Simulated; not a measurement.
# The cost of calculations on NaSi2H2F

NaSi2H2F has 6 atoms, and is taken here as neutral and with spin multiplicity 1. A run at the r²SCAN-D4/def2-SVP level (75 basis functions) finished in 5.7 s, on 1 thread of an AMD EPYC (Zen 3). Every run below took under ten seconds.

Neighbour distances include: Si–Si 2.20 Å, Na–Si 2.74 Å, Si–F 1.86 Å, Na–F 2.07 Å. Single points, run with an electronic-structure code. Each one ran with 1 thread of an AMD EPYC (Zen 3).

| Method | Basis | Energy (hartree) | Wall time | Notes |
| --- | --- | --- | --- | --- |
| r²SCAN-D4 | def2-SVP (75 functions) | −841.88519 | 5.7 s | no search from other starts |
| HF | STO-3G (34 functions) | −830.14089 | 1.1 s |  |

No ratio is drawn from the two times, since the runs differ in settings.

The r²SCAN-D4/def2-SVP run was launched with `dft run input.yaml --threads 1 --pin off --max-ram 2610MiB --events-out events.jsonl --progress --plain --runs-dir runs`.

Each time is the wall time of a single run on a shared host, where other jobs can slow it. The program was a development build of December 2026, and later builds may differ in speed. Unless noted, its times include a search for a lower state from other starts. Results belong to these settings; their convergence is not shown here.
